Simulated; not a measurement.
# Timings for PdSn: PBE and r²SCAN

The system is a crystal of composition PdSn. A relaxation of cell and atoms at the r²SCAN level (2 atoms, 6×6×6 k mesh) took 15 s, on 1 thread of an Arm Neoverse V1. Every run below took under a minute.

Starting cell: 2 atoms, space group Pm-3m, edges of 3.495 Å, angles of 90°, 21.35 Å³ per atom. Relaxations of cell and atoms, computed with an electronic-structure code. Settings: a 6×6×6 k mesh; no spin polarisation. Each run used 1 thread of an Arm Neoverse V1.

| Method | Basis | Relaxed volume (Å³/atom) | Gap (eV) | Wall time |
| --- | --- | --- | --- | --- |
| PBE | PAW, 420 eV | 19.18 | none | 5.8 s |
| r²SCAN | PAW, 500 eV | 18.62 | none | 15 s |

No cost ratio is given, since the runs differ in settings.

The r²SCAN run was launched with `dft run input.yaml --threads 1 --pin off --max-ram 3072MiB --backend cpu --events-out ev --progress --plain --runs-dir out`.

Times are wall-clock times, each measured once on a shared host, where other jobs can slow it. The program was a development build of December 2026, and later builds may differ in speed. The results hold for the settings shown, and need not be converged.
